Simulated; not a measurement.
Timings for CH5GeO: r²SCAN and PBE0

CH5GeO (SMILES [CH3][GeH-][OH]) has 8 atoms, and is taken here with a charge of −1 and with spin multiplicity 3, which need not be its ground state. A run at the PBE0/def2-TZVPD level (176 basis functions) finished in 14 s, on 2 threads of an Arm Neoverse V1. Every run below took under a minute.

Neighbour distances include: Ge–O 1.96 Å, Ge–C 2.06 Å, Ge–H 1.64 Å, O–H 0.97 Å. Single point, computed with an electronic-structure code. Settings: def2-TZVPD (176 functions); unrestricted. PBE0 took 14 s on 2 threads of an Arm Neoverse V1. Result: energy −2192.92221 hartree.

Another geometry was used too. Neighbour distances include: Ge–O 1.93 Å, Ge–C 2.04 Å, Ge–H 1.62 Å, O–H 0.96 Å. Single point, run with an electronic-structure code. Settings: def2-SVPD (121 functions); unrestricted; no search from other starts. r²SCAN-D4 took 4.8 s on 2 threads of an Arm Neoverse V1. Result: energy −2192.85553 hartree.

The PBE0/def2-TZVPD run was launched with:
    dft run input.yaml --threads 2 --pin off --max-ram 4350MiB --events-out events.jsonl --progress --plain --runs-dir runs

Each time is the wall time of a single run on a shared host, where other jobs can slow it. The program was a development build of December 2026, and later builds may differ in speed. Unless noted, its times include a search for a lower state from other starts. The results hold for the settings shown, and need not be converged.
